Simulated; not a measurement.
# InSi23O48: results and run times by method

The system is a supercell of composition InSi23O48 with a charge of −1 per cell. A relaxation of the atoms at the HSE06 level (72 atoms, 1×1×1 shifted k mesh) needed 24 s, on one NVIDIA GB200 GPU and 8 threads of an Arm Neoverse V2. Every run below took under a minute.

Starting cell: 72 atoms, edges of 9.902, 9.902 and 10.886 Å, angles of 90°, 90° and 120°, 12.84 Å³ per atom. Relaxation of the atoms, run with an electronic-structure code. Further output: populations and analysis of states. Settings: plane waves to 420 eV with PAW; a 1×1×1 shifted k mesh; no spin polarisation; symmetry off. HSE06 took 24 s on one NVIDIA GB200 GPU and 8 threads of an Arm Neoverse V2. Result: gap 7.57 eV.

Starting cell: 72 atoms, edges of 9.902, 9.902 and 10.886 Å, angles of 90°, 90° and 120°, 12.84 Å³ per atom. Its atoms' positions may differ from those above. Relaxation of the atoms, computed with an electronic-structure code. Further output: populations. Settings: plane waves to 420 eV with PAW; a 1×1×1 shifted k mesh; no spin polarisation; symmetry off. PBEsol took 4.6 s on one NVIDIA GB200 GPU and 8 threads of an Arm Neoverse V2. Result: gap 5.50 eV.

The HSE06 run was launched with `dft run in.yaml --threads 8 --pin off --max-ram 118750MiB --runs-dir r --events-out ev --progress --plain --backend cuda --devices 0, --max-vram 170GiB`.

Times are wall-clock times, each measured once on a host shared with other jobs, which makes it rough. Other jobs may have used the GPU too. The program was a development build of December 2026, and later builds may differ in speed. Gaps lie between the cell's highest filled and lowest empty level on the k mesh. The 1×1×1 mesh is coarse, and a denser one would cost more. Results belong to these settings; their convergence is not shown here.
